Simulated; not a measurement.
GeNH3OClF: results and run times by method

GeNH3OClF (SMILES [NH2][Ge]([OH])([F])[Cl]) has 8 atoms, and is taken here as neutral and with spin multiplicity 1. A run at the CCSD(T)/def2-TZVPP level (225 basis functions) needed 3.1 min, on 4 threads of an Arm Neoverse V1. Every run below took under five minutes.

Neighbour distances include: Ge–Cl 2.14 Å, Ge–F 1.72 Å, Ge–O 1.74 Å, Ge–N 1.79 Å. Single points, run with an electronic-structure code. Each run used 4 threads of an Arm Neoverse V1.

Method        Basis                       Energy (hartree)  Correlation energy (hartree)  HOMO–LUMO gap (eV)  Dipole (D)  Wall time  Notes
LDA           def2-TZVPP (225 functions)  −2762.82266       –                             5.31                –           1.2 s
revPBE-D4     def2-TZVPP (225 functions)  −2768.77924       –                             5.48                –           1.9 s
B97M-V        def2-TZVPP (225 functions)  −2768.51260       –                             6.19                –           8.5 s
r²SCAN-D4     def2-TZVPP (225 functions)  −2768.94759       –                             6.17                2.10        4.8 s      also forces
CAM-B3LYP-D4  def2-TZVPP (225 functions)  −2769.16247       –                             10.34               –           3.6 s
HSE06-D4      def2-TZVPP (225 functions)  −2768.42629       –                             7.18                –           3.4 s
PBE0-D4       def2-TZVPP (225 functions)  −2768.44344       –                             7.96                –           3.4 s
PBE-QIDH      def2-TZVPP (225 functions)  −2768.00581       –                             –                   –           5.5 s      17 frozen orbitals
MP2           def2-QZVPP (420 functions)  −2767.17960       −1.48185                      –                   –           19 s       17 frozen orbitals
RPA@PBE       def2-TZVPP (225 functions)  −2767.29272       −1.73977                      –                   –           4.8 s      17 frozen orbitals
CCSD(T)       def2-TZVPP (225 functions)  −2766.83109       −1.19950                      –                   –           3.1 min    17 frozen orbitals

With matching settings and hardware, PBE-QIDH/def2-TZVPP took about 4.6 times as long as LDA/def2-TZVPP, RPA@PBE/def2-TZVPP about 4.0 times and CCSD(T)/def2-TZVPP about 160 times. No ratio to LDA/def2-TZVPP is drawn for r²SCAN-D4/def2-TZVPP or MP2/def2-QZVPP, since the runs differ in settings.

The CCSD(T)/def2-TZVPP run was launched with:
    dft run in.yaml --threads 4 --pin off --events-out ev --progress --plain --max-ram 10444MiB

Times are wall-clock times, each measured once on a shared host, where other jobs can slow it. The program was a development build of December 2026, and later builds may differ in speed. Unless noted, its times include a search for a lower state from other starts. The results hold for the settings shown, and need not be converged.
